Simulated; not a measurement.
# The cost of calculations on C6H5O2P

C6H5O2P (SMILES O=Cc1ccpcc1O) has 14 atoms, and is taken here as neutral and with spin multiplicity 1. A run at the CCSD(T)/def2-SVP level (155 basis functions) finished in 2.3 min, on 2 threads of an Intel Xeon at 2.5 GHz (Skylake/Cascade Lake). Every run below took under five minutes.

Neighbour distances include: C–P 1.72 to 1.74 Å, C–O 1.22 to 1.32 Å, C–C 1.38 to 1.45 Å, O–H 0.99 Å. Single points, computed with an electronic-structure code. Each run used 2 threads of an Intel Xeon at 2.5 GHz (Skylake/Cascade Lake).

| Method | Basis | Energy (hartree) | Correlation energy (hartree) | Wall time | Notes |
| --- | --- | --- | --- | --- | --- |
| MP2 | def2-TZVPP (360 functions) | −722.27217 | −1.54739 | 57 s | 13 frozen orbitals |
| CCSD(T) | def2-SVP (155 functions) | −721.51901 | −1.34856 | 2.3 min | 13 frozen orbitals |

No ratio is drawn from the two times, since the runs differ in settings.

Another geometry was used too. Neighbour distances include: C–P 1.73 to 1.74 Å, C–O 1.21 to 1.35 Å, C–C 1.37 to 1.46 Å, O–H 0.96 Å. Single point, computed with an electronic-structure code. Settings: def2-SVP (155 functions); no search from other starts. r²SCAN-D4 took 6.6 s on 2 threads of an Intel Xeon at 2.5 GHz (Skylake/Cascade Lake). Result: energy −722.80982 hartree, HOMO–LUMO gap 3.19 eV.

The CCSD(T)/def2-SVP run was launched with `dft run input.yaml --threads 2 --pin off --max-ram 5220MiB --events-out events.jsonl --progress --plain --runs-dir runs`.

Each time is the wall time of a single run on a host shared with other jobs, which makes it rough. The times of the program are those of a development build of December 2026. Unless noted, its times include a search for a lower state from other starts. The results hold for the settings shown, and need not be converged.
